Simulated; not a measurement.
# The cost of calculations on Li2Si22O48

The system is a supercell of composition Li2Si22O48. A run at the HSE06 level (72 atoms, 1×1×1 shifted k mesh) needed 19 s, on one NVIDIA H100 GPU and 4 threads of an AMD EPYC 7R13 (Zen 3). Every run below took under five minutes.

Cell: 72 atoms, edges of 9.902, 9.902 and 10.886 Å, angles of 90°, 90° and 120°, 12.84 Å³ per atom. Single point with forces, populations and analysis of states, computed with an electronic-structure code. Settings: plane waves to 420 eV with PAW; a 1×1×1 shifted k mesh; no spin polarisation; symmetry off. HSE06 took 19 s on one NVIDIA H100 GPU and 4 threads of an AMD EPYC 7R13 (Zen 3). Result: gap 4.97 eV, largest force 0.697 eV/Å.

The forces show that the atoms are well away from equilibrium.

Starting cell: 72 atoms, edges of 9.902, 9.902 and 10.886 Å, angles of 90°, 90° and 120°, 12.84 Å³ per atom. Its atoms' positions may differ from those above. Relaxation of the atoms, computed with an electronic-structure code. Further output: populations. Settings: plane waves to 420 eV with PAW; a 1×1×1 shifted k mesh; no spin polarisation; symmetry off. PBEsol took 61 s on one NVIDIA H100 GPU and 4 threads of an AMD EPYC 7R13 (Zen 3). Result: gap 2.85 eV.

The HSE06 run was launched with `dft run in.yaml --threads 4 --pin off --max-ram 58900MiB --runs-dir r --events-out ev --progress --plain --backend cuda --devices 0, --max-vram 37GiB`.

Each time is the wall time of a single run on a host shared with other jobs, which makes it rough. Other jobs may have used the GPU too. The times of the program are those of a development build of December 2026. Gaps lie between the cell's highest filled and lowest empty level on the k mesh. The 1×1×1 mesh is coarse, and a denser one would cost more. The results hold for the settings shown, and need not be converged.
